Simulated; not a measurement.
CClInO at 2 levels of theory: results, times and hardware

CClInO has 4 atoms, and is taken here with a charge of −1 and with spin multiplicity 2. A run at the r²SCAN-D4/def2-SVPD level (102 basis functions) took 3.9 s, on 2 threads of an Intel Xeon Platinum 8259CL (Cascade Lake).

Neighbour distances: In–Cl 2.64 Å, In–O 2.53 Å, In–C 2.47 Å, C–O 1.23 Å. Single points, run with an electronic-structure code. Settings: unrestricted. Hardware for each run: 2 threads of an Intel Xeon Platinum 8259CL (Cascade Lake).

Method     Basis                      Energy (hartree)  Wall time  Notes
r²SCAN-D4  def2-SVPD (102 functions)  −763.50813        3.9 s      no search from other starts; core potential
HF         STO-3G (46 functions)      −6248.58749       2.1 s

No cost ratio is given, since the runs differ in settings. The highest filled level lies above zero in at least one run, where the extra charge is then held only by the finite basis. ⟨S²⟩ of the unrestricted determinant reaches 0.90, against 0.75 for a pure spin state.

The r²SCAN-D4/def2-SVPD run was launched with:
    dft run input.yaml --threads 2 --pin off --max-ram 4350MiB --events-out events.jsonl --progress --plain --runs-dir runs

Each time is the wall time of a single run on a shared host, where other jobs can slow it. The program was a development build of December 2026, and later builds may differ in speed. Unless noted, its times include a search for a lower state from other starts. The results hold for the settings shown, and need not be converged.
